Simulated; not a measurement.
# Timings for C3H6Cl3Si: PBE, CCSD(T) and more

C3H6Cl3Si has 13 atoms, and is taken here as neutral and with spin multiplicity 2. A run at the CCSD(T)/def2-SVP level (144 basis functions) finished in 54 s, on one NVIDIA H100 GPU and 4 threads of an AMD EPYC 7R13 (Zen 3). Every run below took under a minute.

Neighbour distances: Si–Cl 2.03 Å, C–C 1.38 Å, Si–H 1.47 Å, C–H 1.08 to 1.09 Å. No bond of normal length joins SiHCl3 and C3H5, which come within 3.09 Å. Single points, computed with an electronic-structure code. Settings: unrestricted.

| Method | Basis | Energy (hartree) | Correlation energy (hartree) | Wall time | Hardware | Notes |
| --- | --- | --- | --- | --- | --- | --- |
| BLYP-D4 | def2-TZVPP (345 functions) | −1788.15927 | – | 4.1 s | 1 × NVIDIA H100 + 4 threads, AMD EPYC 7R13 (Zen 3) |  |
| PBE-D4 | def2-TZVPP (345 functions) | −1787.33954 | – | 11 s | 1 × NVIDIA H100 + 4 threads, AMD EPYC 7R13 (Zen 3) |  |
| B97M-V | def2-TZVPP (345 functions) | −1787.78476 | – | 7.5 s | 1 × NVIDIA H100 + 4 threads, AMD EPYC 7R13 (Zen 3) |  |
| r²SCAN-D4 | def2-TZVPP (345 functions) | −1788.02672 | – | 6.0 s | 1 × NVIDIA H100 + 4 threads, AMD EPYC 7R13 (Zen 3) |  |
| HF | STO-3G (57 functions) | −1765.13111 | – | 0.45 s | 4 threads, AMD EPYC 7R13 (Zen 3) |  |
| B3LYP-D4 | def2-TZVPP (345 functions) | −1788.29824 | – | 8.0 s | 1 × NVIDIA H100 + 4 threads, AMD EPYC 7R13 (Zen 3) |  |
| PBE0-D4 | def2-TZVPP (345 functions) | −1787.49648 | – | 8.5 s | 1 × NVIDIA H100 + 4 threads, AMD EPYC 7R13 (Zen 3) |  |
| ωB97M-V | def2-TZVPP (345 functions) | −1788.05847 | – | 12 s | 1 × NVIDIA H100 + 4 threads, AMD EPYC 7R13 (Zen 3) |  |
| B2PLYP | def2-TZVPP (345 functions) | −1787.58432 | – | 9.5 s | 1 × NVIDIA H100 + 4 threads, AMD EPYC 7R13 (Zen 3) | 23 frozen orbitals |
| MP2 | def2-TZVPP (345 functions) | −1785.88255 | −1.14340 | 41 s | 1 × NVIDIA H100 + 4 threads, AMD EPYC 7R13 (Zen 3) | 23 frozen orbitals |
| RPA@PBE | def2-TZVPP (345 functions) | −1786.59791 | −1.94725 | 17 s | 1 × NVIDIA H100 + 4 threads, AMD EPYC 7R13 (Zen 3) | 23 frozen orbitals |
| CCSD(T) | def2-SVP (144 functions) | −1785.00633 | −0.97848 | 54 s | 1 × NVIDIA H100 + 4 threads, AMD EPYC 7R13 (Zen 3) | 23 frozen orbitals |

No ratio to PBE-D4/def2-TZVPP is drawn for the higher levels, because of different settings or searches for a lower state. ⟨S²⟩ of the unrestricted determinant reaches 1.06, against 0.75 for a pure spin state.

The CCSD(T)/def2-SVP run was launched with `dft run in.yaml --threads 4 --pin off --events-out ev --progress --plain --max-ram 66560MiB --backend cuda --devices 0, --max-vram 37GiB`.

Times are wall-clock times, each measured once on a host shared with other jobs, which makes it rough. Other jobs may have used the GPU too. The times of the program are those of a development build of December 2026. Unless noted, its times include a search for a lower state from other starts. Results belong to these settings; their convergence is not shown here.
